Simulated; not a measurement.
# What r²SCAN and CCSD(T) cost for CH4BFSe

CH4BFSe (SMILES FBC[SeH]) has 8 atoms, and is taken here as neutral and with spin multiplicity 1. A run at the CCSD(T)/def2-TZVP level (165 basis functions) needed 68 s, on 2 threads of an Arm Neoverse V1.

Neighbour distances include: C–Se 2.00 Å, B–F 1.32 Å, B–C 1.57 Å, Se–H 1.45 Å. Single points, run with an electronic-structure code. Hardware for each run: 2 threads of an Arm Neoverse V1.
- r²SCAN-D4 (def2-SVP, 94 functions; no search from other starts): 1.7 s; energy −2566.29766 hartree
- HF (STO-3G, 37 functions): 0.16 s; energy −2535.75041 hartree

No ratio is drawn from the two times, since the runs differ in settings.

Another geometry was used too. Neighbour distances include: C–Se 1.99 Å, B–F 1.34 Å, B–C 1.56 Å, Se–H 1.47 Å. Single point, run with an electronic-structure code. Settings: def2-TZVP (165 functions). CCSD(T) (12 frozen orbitals) took 68 s on 2 threads of an Arm Neoverse V1. Result: energy −2565.12819 hartree, correlation energy −0.84430 hartree.

The CCSD(T)/def2-TZVP run was launched with `dft run input.yaml --threads 2 --pin off --max-ram 4350MiB --events-out events.jsonl --progress --plain --runs-dir runs`.

Each time is the wall time of a single run on a host shared with other jobs, which makes it rough. The program was a development build of December 2026, and later builds may differ in speed. Unless noted, its times include a search for a lower state from other starts. Results belong to these settings; their convergence is not shown here.
